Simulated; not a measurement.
# Timings for CH3F2GeSi: HF and r²SCAN

CH3F2GeSi (SMILES [CH3][Ge]([F])=[Si+]F) has 8 atoms, and is taken here with a charge of +1 and with spin multiplicity 1. A run at the r²SCAN-D4/def2-SVP level (107 basis functions) needed 1.0 s, on 2 threads of an Intel Xeon 6975P-C (Granite Rapids). Every run below took under ten seconds.

Neighbour distances include: Ge–Si 2.64 Å, Ge–F 1.77 Å, Ge–C 2.05 Å, Si–F 1.60 Å. Single points, computed with an electronic-structure code. Each one ran with 2 threads of an Intel Xeon 6975P-C (Granite Rapids).

| Method | Basis | Energy (hartree) | HOMO–LUMO gap (eV) | Wall time | Notes |
| --- | --- | --- | --- | --- | --- |
| r²SCAN-D4 | def2-SVP (107 functions) | −2605.16641 | 2.25 | 1.0 s | no search from other starts |
| HF | STO-3G (45 functions) | −2572.41234 | – | 0.16 s |  |

No ratio is drawn from the two times, since the runs differ in settings.

The r²SCAN-D4/def2-SVP run was launched with `dft run input.yaml --threads 2 --pin off --max-ram 4350MiB --events-out events.jsonl --progress --plain --runs-dir runs`.

Each time is the wall time of a single run on a shared host, where other jobs can slow it. The program was a development build of December 2026, and later builds may differ in speed. Unless noted, its times include a search for a lower state from other starts. The results hold for the settings shown, and need not be converged.
